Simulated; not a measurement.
# B2H3: results and run times by method

B2H3 has 5 atoms, and is taken here with a charge of −1 and with spin multiplicity 3, which need not be its ground state. A run at the PBE0-D4/def2-TZVPD level (101 basis functions) finished in 0.60 s, on 4 threads of an Arm Neoverse V2. Every run below took under ten seconds.

Neighbour distances: B–B 1.56 Å, B–H 1.18 to 1.20 Å. Single points, run with an electronic-structure code. Settings: def2-TZVPD (101 functions); unrestricted; no search from other starts. Each run used 4 threads of an Arm Neoverse V2.
- PBE-D4 (started from an earlier run): 0.60 s; energy −51.31826 hartree
- r²SCAN-D4 (started from an earlier run): 1.1 s; energy −51.37474 hartree
- PBE0-D4: 0.60 s; energy −51.33377 hartree

No ratio to PBE-D4 is drawn for r²SCAN-D4 or PBE0-D4, because of different settings or a start from an earlier run. The highest filled level lies above zero in at least one run, where the extra charge is then held only by the finite basis.

The PBE0-D4 run was launched with `dft run in.yaml --threads 4 --pin off --events-out ev --progress --plain --max-ram 3916MiB`.

Each time is the wall time of a single run on a host shared with other jobs, which makes it rough. The program was a development build of December 2026, and later builds may differ in speed. The results hold for the settings shown, and need not be converged.
